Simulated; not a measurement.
# AlHTeF at 6 levels of theory: results, times and hardware

AlHTeF (SMILES [F][AlH][Te]) has 4 atoms, and is taken here as neutral and with spin multiplicity 2. A run at the CCSD(T)/def2-TZVPP level (137 basis functions) needed 79 s, on 2 threads of an Intel Xeon Platinum 8259CL (Cascade Lake).

Neighbour distances: Al–Te 2.51 Å, Al–F 1.65 Å, Al–H 1.57 Å. Single points, computed with an electronic-structure code. Settings: def2-TZVPP (137 functions); unrestricted; core potential. Each one ran with 2 threads of an Intel Xeon Platinum 8259CL (Cascade Lake).
- PBE-D4: 6.5 s; energy −610.80124 hartree
- r²SCAN-D4: 12 s; energy −611.07989 hartree
- B3LYP-D4: 10 s; energy −611.15960 hartree
- PBE0-D4: 9.5 s; energy −610.84344 hartree
- ωB97M-V: 29 s; energy −610.97427 hartree
- CCSD(T) (10 frozen orbitals): 79 s; energy −609.87629 hartree, correlation energy −0.76522 hartree

No ratio to PBE-D4 is drawn for the higher levels, because of different settings or searches for a lower state.

The CCSD(T) run was launched with `dft run in.yaml --threads 2 --pin off --events-out ev --progress --plain --max-ram 4352MiB`.

Times are wall-clock times, each measured once on a shared host, where other jobs can slow it. The program was a development build of December 2026, and later builds may differ in speed. Unless noted, its times include a search for a lower state from other starts. Results belong to these settings; their convergence is not shown here.
